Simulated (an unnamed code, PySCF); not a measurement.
# How long does PBE0 take for C3H8OSi?

C3H8OSi (SMILES CCC(=O)[SiH3]) has 13 atoms, and is taken here as neutral and with spin multiplicity 1. An NMR calculation at the PBE0/pcSseg-1 level (132 basis functions) finished in 14 s in PySCF, on 1 thread of an Arm Neoverse V2.

Neighbour distances include: Si–C 1.93 Å, C–O 1.21 Å, C–C 1.51 to 1.52 Å, Si–H 1.46 Å. NMR calculation with field gradients, computed with PySCF 2.14.0 (with in-house routines). Settings: pcSseg-1 (132 functions); density fitting. PBE0 took 14 s on 1 thread of an Arm Neoverse V2. Result: mean C shielding 84.2 ppm, mean H shielding 29.09 ppm, HOMO–LUMO gap 5.69 eV.

Neighbour distances at the start include: Si–C 1.91 Å, C–O 1.20 Å, C–C 1.46 to 1.51 Å, Si–H 1.44 to 1.53 Å. Geometry optimisation, computed with the unnamed code. Settings: def2-SVP (114 functions), PBE-D4. Result: energy −483.20661 hartree, dipole 2.15 D.

Each time is the wall time of a single run on a host shared with other jobs, which makes it rough. Results belong to these settings; their convergence is not shown here.
